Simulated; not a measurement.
# The cost of calculations on MgGeH4

MgGeH4 has 6 atoms, and is taken here as neutral and with spin multiplicity 1. A run at the CCSD(T)/def2-TZVPP level (136 basis functions) took 5.5 s, on 2 threads of an Intel Xeon 6975P-C (Granite Rapids). Every run below took under ten seconds.

Neighbour distances: Mg–Ge 2.59 Å, Ge–H 1.55 Å, Mg–H 1.70 Å. Single points, run with an electronic-structure code. Settings: def2-TZVPP (136 functions). Hardware for each run: 2 threads of an Intel Xeon 6975P-C (Granite Rapids).
- PBE-D4: 0.60 s; energy −2279.01250 hartree
- r²SCAN-D4: 1.1 s; energy −2279.42206 hartree
- B3LYP-D4: 0.85 s; energy −2279.54298 hartree
- PBE0-D4: 0.80 s; energy −2279.09040 hartree, HOMO–LUMO gap 5.89 eV
- ωB97M-V: 2.6 s; energy −2279.31490 hartree
- CCSD(T) (10 frozen orbitals): 5.5 s; energy −2277.79833 hartree, correlation energy −0.51658 hartree

On like hardware and at like settings, ωB97M-V took about 2.3 times as long as r²SCAN-D4, and CCSD(T) about 4.8 times. No ratio to r²SCAN-D4 is drawn for B3LYP-D4 or PBE0-D4, because of a very short run.

The CCSD(T) run was launched with `dft run in.yaml --threads 2 --pin off --events-out ev --progress --plain --max-ram 4352MiB`.

Times are wall-clock times, each measured once on a host shared with other jobs, which makes it rough. The program was a development build of December 2026, and later builds may differ in speed. Unless noted, its times include a search for a lower state from other starts. Results belong to these settings; their convergence is not shown here.
